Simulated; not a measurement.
CH8B2O2Si at 2 levels of theory: results, times and hardware

CH8B2O2Si (SMILES BOB(C)O[SiH3]) has 14 atoms, and is taken here as neutral and with spin multiplicity 3, which need not be its ground state. A run at the CCSD(T)/def2-SVP level (128 basis functions) took 65 s, on 2 threads of an Intel Xeon at 2.7 GHz. Every run below took under five minutes.

Neighbour distances include: Si–O 1.68 Å, B–O 1.35 to 1.39 Å, B–C 1.57 Å, Si–H 1.49 Å. Single points, computed with an electronic-structure code. Settings: unrestricted. Each one ran with 2 threads of an Intel Xeon at 2.7 GHz.

Method   Basis                       Energy (hartree)  Correlation energy (hartree)  Wall time  Notes
MP2      def2-TZVPP (309 functions)  −531.65923        −0.95191                      14 s       10 frozen orbitals
CCSD(T)  def2-SVP (128 functions)    −531.16370        −0.84521                      65 s       10 frozen orbitals

No cost ratio is given, since the runs differ in settings.

The CCSD(T)/def2-SVP run was launched with:
    dft run input.yaml --threads 2 --pin off --max-ram 4350MiB --events-out events.jsonl --progress --plain --runs-dir runs

Times are wall-clock times, each measured once on a shared host, where other jobs can slow it. The times of the program are those of a development build of December 2026. Unless noted, its times include a search for a lower state from other starts. Results belong to these settings; their convergence is not shown here.
